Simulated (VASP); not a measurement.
# KNa2In3S3 at 2 levels of theory: results, times and hardware

The system is a crystal of composition KNa2In3S3. A run at the r²SCAN level (9 atoms, 6×6×8 k mesh) needed 34 min in VASP, with 1 MPI rank on an AMD EPYC (Zen 5).

Cell: 9 atoms, space group P-62m, edges of 8.121, 8.121 and 4.627 Å, angles of 90°, 90° and 120°, 29.36 Å³ per atom. Single points with forces, stress and fields on a grid, run with VASP 6.6.1. Settings: a 6×6×8 k mesh; no spin polarisation. Each one ran with 1 MPI rank on an AMD EPYC (Zen 5).
- PBE (plane waves to 500 eV with PAW (In_d, K_sv, Na_pv, S)): 7.3 min; no gap, pressure 0.0 GPa, largest force 0.007 eV/Å
- r²SCAN (plane waves to 550 eV with PAW (In_d, K_sv, Na_pv, S)): 34 min; no gap, pressure −1.0 GPa, largest force 0.092 eV/Å

No ratio is drawn from the two times, since the runs differ in settings. The time of r²SCAN includes a first step with PBE, which took 6.8 min.

Each step of the r²SCAN run was launched with `mpirun -np 1 vasp_std > vasp.out`.

Times are wall-clock times, each measured once on a shared host, where other jobs can slow it. Results belong to these settings; their convergence is not shown here.
